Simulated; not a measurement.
# What PBEsol and HSE06 cost for Si48C47Sb

The system is a supercell of composition Si48C47Sb with a charge of +1 per cell. A run at the HSE06 level (96 atoms, 1×1×1 shifted k mesh) took 62 s, on one NVIDIA H100 GPU and 2 threads of an AMD EPYC 7R13 (Zen 3).

Cell: 96 atoms, edges of 9.234, 10.663 and 10.076 Å, angles of 90°, 10.33 Å³ per atom. Single point with forces, populations, fields on a grid and analysis of states, computed with an electronic-structure code. Settings: plane waves to 420 eV with PAW; a 1×1×1 shifted k mesh; no spin polarisation; symmetry off. HSE06 took 62 s on one NVIDIA H100 GPU and 2 threads of an AMD EPYC 7R13 (Zen 3). Result: largest force 0.255 eV/Å.

At one k point in this cell, the results of HSE06 may be off.

Starting cell: 96 atoms, edges of 9.234, 10.663 and 10.076 Å, angles of 90°, 10.33 Å³ per atom. Its atoms' positions may differ from those above. Relaxation of the atoms, computed with an electronic-structure code. Further output: populations. Settings: plane waves to 420 eV with PAW; a 1×1×1 shifted k mesh; no spin polarisation; symmetry off. PBEsol took 29 s on one NVIDIA H100 GPU and 2 threads of an AMD EPYC 7R13 (Zen 3). Result: gap 2.27 eV.

The HSE06 run was launched with `dft run in.yaml --threads 2 --pin off --max-ram 20900MiB --runs-dir r --events-out ev --progress --plain --backend cuda --devices 0, --max-vram 18GiB`.

Each time is the wall time of a single run on a host shared with other jobs, which makes it rough. Other jobs may have used the GPU too. The times of the program are those of a development build of December 2026. Gaps lie between the cell's highest filled and lowest empty level on the k mesh. Results belong to these settings; their convergence is not shown here.
